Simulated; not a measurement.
# How long does PBE0 take for C5H5F2NbO?

C5H5F2NbO has 14 atoms, and is taken here as neutral and with spin multiplicity 3, which need not be its ground state. A run at the PBE0-D4/def2-TZVP level (318 basis functions) needed 14 s, on one NVIDIA H100 GPU and 2 threads of an AMD EPYC 7R13 (Zen 3). Every run below took under a minute.

Neighbour distances include: Nb–F 1.88 Å, Nb–O 1.70 Å, Nb–C 2.42 to 2.56 Å, C–C 1.41 to 1.42 Å. Single points, computed with an electronic-structure code. Settings: def2-TZVP (318 functions); unrestricted; no search from other starts; core potential. Each one ran with one NVIDIA H100 GPU and 2 threads of an AMD EPYC 7R13 (Zen 3).

| Method | Energy (hartree) | Wall time | Notes |
| --- | --- | --- | --- |
| PBE-D4 | −525.23518 | 7.5 s | started from an earlier run |
| r²SCAN-D4 | −525.52034 | 8.0 s | started from an earlier run |
| PBE0-D4 | −525.19452 | 14 s |  |

No ratio to PBE-D4 is drawn for r²SCAN-D4 or PBE0-D4, because of different settings or a start from an earlier run.

The PBE0-D4 run was launched with `dft run in.yaml --threads 2 --pin off --events-out ev --progress --plain --max-ram 32768MiB --backend cuda --devices 0, --max-vram 18GiB`.

Times are wall-clock times, each measured once on a host shared with other jobs, which makes it rough. Other jobs may have used the GPU too. The times of the program are those of a development build of December 2026. The results hold for the settings shown, and need not be converged.
